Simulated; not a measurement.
Timings for BGeHO: PBE, CCSDT(Q) and more

BGeHO has 4 atoms, and is taken here with a charge of +1 and with spin multiplicity 2. A run at the CCSDT(Q)/cc-pVTZ level (117 basis functions) finished in 87 s, on one NVIDIA H100 GPU and 2 threads of an AMD EPYC 7R13 (Zen 3). Every run below took under five minutes.

Neighbour distances: Ge–O 1.64 Å, B–Ge 2.02 Å, Ge–H 1.54 Å. Single points, run with an electronic-structure code.

Method    Basis                    Energy (hartree)  Correlation energy (hartree)  Wall time  Hardware                                            Notes
PBE       cc-pVDZ (60 functions)   −2176.69919       –                             13 s       1 thread, Arm Neoverse V1                           unrestricted
B97M-V    cc-pVDZ (60 functions)   −2176.72188       –                             48 s       1 thread, Arm Neoverse V1                           unrestricted
r²SCAN    cc-pVDZ (60 functions)   −2177.05970       –                             33 s       1 thread, Arm Neoverse V1                           unrestricted; also forces
HF        cc-pVDZ (60 functions)   −2175.00097       –                             12 s       1 thread, Arm Neoverse V1                           unrestricted
B3LYP     cc-pVDZ (60 functions)   −2177.16768       –                             5.5 s      1 thread, Arm Neoverse V1                           unrestricted
HSE06     cc-pVDZ (60 functions)   −2176.73377       –                             7.0 s      1 thread, Arm Neoverse V1                           unrestricted
PBE0      cc-pVDZ (60 functions)   −2176.73724       –                             8.0 s      1 thread, Arm Neoverse V1                           unrestricted; also forces
B2PLYP    cc-pVDZ (60 functions)   −2176.60345       –                             45 s       1 thread, Arm Neoverse V1                           16 frozen orbitals; unrestricted
MP2       cc-pVDZ (60 functions)   −2175.24633       −0.28756                      10 s       1 thread, Arm Neoverse V1                           11 frozen orbitals; restricted open-shell
RPA@PBE   cc-pVDZ (60 functions)   −2175.47026       −0.57549                      18 s       1 thread, Arm Neoverse V1                           16 frozen orbitals; unrestricted
BCCD(T)   cc-pVDZ (60 functions)   −2175.32508       −0.36860                      42 s       1 thread, Arm Neoverse V1                           16 frozen orbitals; restricted open-shell
CCSDT(Q)  cc-pVDZ (60 functions)   −2175.32982       −0.37332                      2.4 min    1 thread, Arm Neoverse V1                           16 frozen orbitals; restricted open-shell
CCSDT(Q)  cc-pVTZ (117 functions)  −2175.50684       −0.44431                      87 s       1 × NVIDIA H100 + 2 threads, AMD EPYC 7R13 (Zen 3)  16 frozen orbitals; restricted open-shell

No ratio to PBE/cc-pVDZ is drawn for the higher levels, because of different hardware or settings or searches for a lower state. Some correlated runs don't start from the lowest Hartree–Fock determinant. ⟨S²⟩ of the unrestricted determinant reaches 1.75, against 0.75 for a pure spin state. The T1 diagnostic reaches 0.078, so coupled cluster is less dependable here than usual.

The CCSDT(Q)/cc-pVTZ run was launched with:
    dft run in.yaml --threads 2 --pin off --events-out ev --progress --plain --max-ram 24576MiB --backend cuda --devices 0, --max-vram 18GiB

Times are wall-clock times, each measured once on a shared host, where other jobs can slow it. Other jobs may have used the GPU too. The times of the program are those of a development build of December 2026. Unless noted, its times include a search for a lower state from other starts. Results belong to these settings; their convergence is not shown here.
